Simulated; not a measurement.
# How long does r²SCAN take for CH3Cl3Sn?

CH3Cl3Sn has 8 atoms, and is taken here as neutral and with spin multiplicity 1. A run at the r²SCAN-D4/def2-SVP level (109 basis functions) finished in 2.7 s, on 2 threads of an Arm Neoverse V1. Every run below took under ten seconds.

Neighbour distances: Sn–Cl 2.42 Å, C–Cl 1.77 Å, Cl–H 1.30 Å, C–H 1.10 Å. No bond of normal length joins CH3Cl and SnCl2, which come within 2.72 Å. Single points, run with an electronic-structure code. Each run used 2 threads of an Arm Neoverse V1.
- r²SCAN-D4 (def2-SVP, 109 functions; no search from other starts; core potential): 2.7 s; energy −1634.27595 hartree
- HF (STO-3G, 62 functions): 0.71 s; energy −7366.04225 hartree

No cost ratio is given, since the runs differ in settings.

The r²SCAN-D4/def2-SVP run was launched with `dft run input.yaml --threads 2 --pin off --max-ram 4350MiB --events-out events.jsonl --progress --plain --runs-dir runs`.

Times are wall-clock times, each measured once on a shared host, where other jobs can slow it. The times of the program are those of a development build of December 2026. Unless noted, its times include a search for a lower state from other starts. The results hold for the settings shown, and need not be converged.
